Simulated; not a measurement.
# NH3S2O at 2 levels of theory: results, times and hardware

NH3S2O (SMILES N=S(O)S) has 7 atoms, and is taken here as neutral and with spin multiplicity 1. A run at the r²SCAN-D4/def2-SVP level (79 basis functions) took 1.2 s, on 2 threads of an Intel Xeon 6975P-C (Granite Rapids). Every run below took under ten seconds.

Neighbour distances include: S–S 2.22 Å, S–O 1.62 Å, N–S 1.53 Å, S–H 1.33 Å. Single points, run with an electronic-structure code. Hardware for each run: 2 threads of an Intel Xeon 6975P-C (Granite Rapids).
- r²SCAN-D4 (def2-SVP, 79 functions; no search from other starts): 1.2 s; energy −927.60855 hartree
- HF (STO-3G, 31 functions): 0.12 s; energy −915.45611 hartree

No ratio is drawn from the two times, since the runs differ in settings.

The r²SCAN-D4/def2-SVP run was launched with `dft run input.yaml --threads 2 --pin off --max-ram 4350MiB --events-out events.jsonl --progress --plain --runs-dir runs`.

Each time is the wall time of a single run on a shared host, where other jobs can slow it. The program was a development build of December 2026, and later builds may differ in speed. Unless noted, its times include a search for a lower state from other starts. The results hold for the settings shown, and need not be converged.
